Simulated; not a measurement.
# How long does CCSD(T) take for CHBBr?

CHBBr (SMILES [CH+]=BBr) has 4 atoms, and is taken here with a charge of +1 and with spin multiplicity 3, which need not be its ground state. A run at the CCSD(T)/def2-TZVPP level (124 basis functions) finished in 51 s, on 1 thread of an AMD EPYC (Zen 3). Every run below took under a minute.

Neighbour distances: B–Br 1.77 Å, B–C 1.42 Å, C–H 1.09 Å. Single points, computed with an electronic-structure code. Settings: unrestricted. Each one ran with 1 thread of an AMD EPYC (Zen 3).
- PBE0 (def2-TZVPD, 140 functions; also forces): 9.6 s; energy −2636.93824 hartree
- CCSD(T) (def2-TZVPP, 124 functions; 11 frozen orbitals): 51 s; energy −2635.71079 hartree, correlation energy −0.48736 hartree

No ratio is drawn from the two times, since the runs differ in settings.

The CCSD(T)/def2-TZVPP run was launched with `dft run input.yaml --threads 1 --pin off --max-ram 2610MiB --events-out events.jsonl --progress --plain --runs-dir runs`.

Times are wall-clock times, each measured once on a host shared with other jobs, which makes it rough. The program was a development build of December 2026, and later builds may differ in speed. Unless noted, its times include a search for a lower state from other starts. Results belong to these settings; their convergence is not shown here.
